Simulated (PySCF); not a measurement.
# C3H6NO: results and run times by method

C3H6NO (SMILES C=CC(=[NH2+])O) has 11 atoms, and is taken here with a charge of +1 and with spin multiplicity 1. A run at the ωB97X-D3(BJ)/def2-TZVP level (191 basis functions) needed 7.2 s in PySCF, on 1 thread of an Arm Neoverse V2. Every run below took under a minute.

Neighbour distances include: C–O 1.30 Å, C–N 1.31 Å, C–C 1.34 to 1.45 Å, O–H 0.97 Å. Single points, computed with PySCF 2.14.0 (with in-house routines). Settings: density fitting. Each one ran with 1 thread of an Arm Neoverse V2.
- OPBE (6-311++G(2d,2p), 195 functions): 17 s; energy −247.61285 hartree, HOMO–LUMO gap 4.24 eV
- ωB97X-D3(BJ) (def2-TZVP, 191 functions; continuum solvent, acetonitrile): 7.2 s; energy −247.92713 hartree, HOMO–LUMO gap 10.94 eV

No cost ratio is given, since the runs differ in settings.

Times are wall-clock times, each measured once on a shared host, where other jobs can slow it. The results hold for the settings shown, and need not be converged.
